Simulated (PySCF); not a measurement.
# C5H3N2P: results and run times by method

C5H3N2P (SMILES N#Cc1cpccn1) has 11 atoms, and is taken here as neutral and with spin multiplicity 1. An NMR calculation at the PBE0/pcSseg-1 level (158 basis functions) needed 23 s in PySCF, on 1 thread of an Intel Xeon Platinum 8488C (Sapphire Rapids). Every run below took under a minute.

Neighbour distances: C–P 1.74 to 1.79 Å, C–N 1.15 to 1.30 Å, C–C 1.37 to 1.43 Å, C–H 1.11 to 1.18 Å. TDDFT calculation with polarisability, run with PySCF 2.14.0 (with in-house routines). Settings: def2-SVPD (188 functions); density fitting. CAM-B3LYP (5 singlets and 2 triplets) took 30 s on 1 thread of an Intel Xeon Platinum 8488C (Sapphire Rapids). Result: lowest singlet excitation 4.13 eV, HOMO–LUMO gap 7.63 eV.

The geometry is the same as above. NMR calculation with field gradients, run with PySCF 2.14.0 (with in-house routines). Settings: pcSseg-1 (158 functions); density fitting. PBE0 took 23 s on 1 thread of an Intel Xeon Platinum 8488C (Sapphire Rapids). Result: mean C shielding 33.1 ppm, mean H shielding 21.32 ppm, HOMO–LUMO gap 5.25 eV.

Times are wall-clock times, each measured once on a host shared with other jobs, which makes it rough. The results hold for the settings shown, and need not be converged.
